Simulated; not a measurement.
# How long does r²SCAN take for NOCl?

The system is a crystal of composition NOCl. A relaxation of cell and atoms at the r²SCAN level (12 atoms, 2×4×4 k mesh) needed 3.2 min, on 1 thread of an Arm Neoverse V1.

Starting cell: 12 atoms, space group Pnma, edges of 11.391, 5.060 and 3.972 Å, angles of 90°, 19.08 Å³ per atom. Relaxations of cell and atoms, computed with an electronic-structure code. Settings: no spin polarisation.

| Method | Basis | k mesh | Relaxed volume (Å³/atom) | Gap (eV) | Wall time | Hardware |
| --- | --- | --- | --- | --- | --- | --- |
| PBE-D3(BJ) | PAW, 420 eV | 4×6×8 | 19.41 | 1.80 | 2.9 min | 2 threads, Intel Xeon 6975P-C (Granite Rapids) |
| PBEsol | PAW, 420 eV | 2×4×6 | 19.85 | 1.92 | 79 s | 4 threads, Arm Neoverse V1 |
| r²SCAN | PAW, 500 eV | 2×4×4 | 19.34 | 2.18 | 3.2 min | 1 thread, Arm Neoverse V1 |

No ratio to PBE-D3(BJ) is drawn for r²SCAN, since the runs differ in hardware and settings.

The r²SCAN run was launched with `dft run input.yaml --threads 1 --pin off --max-ram 2560MiB --backend cpu --events-out ev --progress --plain --runs-dir out`.

Times are wall-clock times, each measured once on a shared host, where other jobs can slow it. The times of the program are those of a development build of December 2026. Gaps are read on the k mesh, which can miss the band edges. The results hold for the settings shown, and need not be converged.
